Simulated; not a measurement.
# HfZn: results and run times by method

The system is a crystal of composition HfZn. A relaxation of cell and atoms at the r²SCAN level (2 atoms, 16×16×16 k mesh) took 78 s, on 1 thread of an Intel Xeon at 2.7 GHz. Every run below took under five minutes.

Starting cell: 2 atoms, space group Pm-3m, edges of 3.275 Å, angles of 90°, 17.56 Å³ per atom. Relaxations of cell and atoms, computed with an electronic-structure code. Settings: no spin polarisation.
- PBE-D3(BJ) (plane waves to 420 eV with PAW; 16×16×16 mesh; also fields on a grid): 45 s on 1 thread of an Arm Neoverse V1; relaxed volume 17.40 Å³/atom, no gap
- PBEsol (plane waves to 420 eV with PAW; 12×12×12 mesh): 9.2 s on 2 threads of an Arm Neoverse V2; relaxed volume 17.26 Å³/atom, no gap
- r²SCAN (plane waves to 500 eV with PAW; 16×16×16 mesh): 78 s on 1 thread of an Intel Xeon at 2.7 GHz; relaxed volume 17.63 Å³/atom, no gap

No ratio to PBE-D3(BJ) is drawn for r²SCAN, since the runs differ in hardware and settings.

The r²SCAN run was launched with `dft run input.yaml --threads 1 --pin off --max-ram 2560MiB --backend cpu --events-out ev --progress --plain --runs-dir out`.

Each time is the wall time of a single run on a host shared with other jobs, which makes it rough. The program was a development build of December 2026, and later builds may differ in speed. The results hold for the settings shown, and need not be converged.
